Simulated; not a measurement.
# Mg2Al4O8: results and run times by method

Mg2Al4O8 has 14 atoms, and is taken here as neutral and with spin multiplicity 1. A run at the PBE0-D4/def2-TZVP level (460 basis functions) finished in 27 s, on 6 threads of an Intel Xeon at 2.7 GHz, building on an earlier run. Every run below took under a minute.

Neighbour distances include: Al–Al 2.54 to 2.87 Å, Mg–Al 2.68 to 3.21 Å, Mg–Mg 2.94 Å, Al–O 1.71 to 2.01 Å. Single points, run with an electronic-structure code. Settings: def2-TZVP (460 functions); no search from other starts; started from an earlier run. Each one ran with 6 threads of an Intel Xeon at 2.7 GHz.

| Method | Energy (hartree) | HOMO–LUMO gap (eV) | Dipole (D) | Wall time | Notes |
| --- | --- | --- | --- | --- | --- |
| PBE-D4 | −1971.25802 | 2.32 | 4.84 | 13 s | also forces |
| r²SCAN-D4 | −1972.22508 | 2.67 | – | 17 s |  |
| PBE0-D4 | −1971.33938 | 3.88 | – | 27 s |  |

No ratio to PBE-D4 is drawn for r²SCAN-D4 or PBE0-D4, since the runs differ in settings.

The PBE0-D4 run was launched with `dft run in.yaml --threads 6 --pin off --events-out ev --progress --plain --max-ram 7833MiB`.

Each time is the wall time of a single run on a shared host, where other jobs can slow it. The program was a development build of December 2026, and later builds may differ in speed. Results belong to these settings; their convergence is not shown here.
